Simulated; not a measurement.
# Timings for Ge2SiH: PBE, CCSDT(Q) and more

Ge2SiH has 4 atoms, and is taken here as neutral and with spin multiplicity 6, which need not be its ground state. A run at the CCSDT(Q)/cc-pVDZ level (77 basis functions) took 4.1 min, on 1 thread of an Arm Neoverse V1. Every run below took under five minutes.

Neighbour distances: Ge–Si 2.32 to 2.34 Å, Ge–H 1.79 Å, Si–H 1.73 Å. Single points, computed with an electronic-structure code. Settings: cc-pVDZ (77 functions). Each run used 1 thread of an Arm Neoverse V1.

| Method | Energy (hartree) | Correlation energy (hartree) | Dipole (D) | Wall time | Notes |
| --- | --- | --- | --- | --- | --- |
| BLYP | −4443.95103 | – | – | 10 s | unrestricted |
| PBE | −4443.06569 | – | – | 11 s | unrestricted |
| B97M-V | −4442.96660 | – | – | 55 s | unrestricted |
| r²SCAN | −4443.78439 | – | 0.34 | 95 s | unrestricted; also forces |
| HF | −4440.01100 | – | – | 23 s | unrestricted |
| B3LYP | −4443.93620 | – | – | 25 s | unrestricted |
| PBE0 | −4443.18950 | – | 0.47 | 47 s | unrestricted; also forces |
| B2PLYP | −4442.86027 | – | – | 34 s | 33 frozen orbitals; unrestricted |
| MP2 | −4440.20059 | −0.18958 | – | 33 s | 33 frozen orbitals; unrestricted; also forces |
| RPA@PBE | −4440.35874 | −0.40428 | – | 21 s | 33 frozen orbitals; unrestricted |
| SC-NEVPT2(13,11) | −4440.20400 | – | – | 32 s | frozen core; restricted open-shell |
| CCSD(T) | −4440.25637 | −0.24537 | – | 98 s | 33 frozen orbitals; unrestricted; also forces |
| CCSDT(Q) | −4440.25988 | −0.24888 | – | 4.1 min | 33 frozen orbitals; unrestricted |

No ratio to PBE is drawn for the higher levels, because of different settings or searches for a lower state. CCSDT(Q) lies 3.51 millihartree below CCSD(T).

The CCSDT(Q) run was launched with `dft run in.yaml --threads 1 --pin off --events-out ev --progress --plain --max-ram 2393MiB`.

Each time is the wall time of a single run on a shared host, where other jobs can slow it. The times of the program are those of a development build of December 2026. Unless noted, its times include a search for a lower state from other starts. Results belong to these settings; their convergence is not shown here.
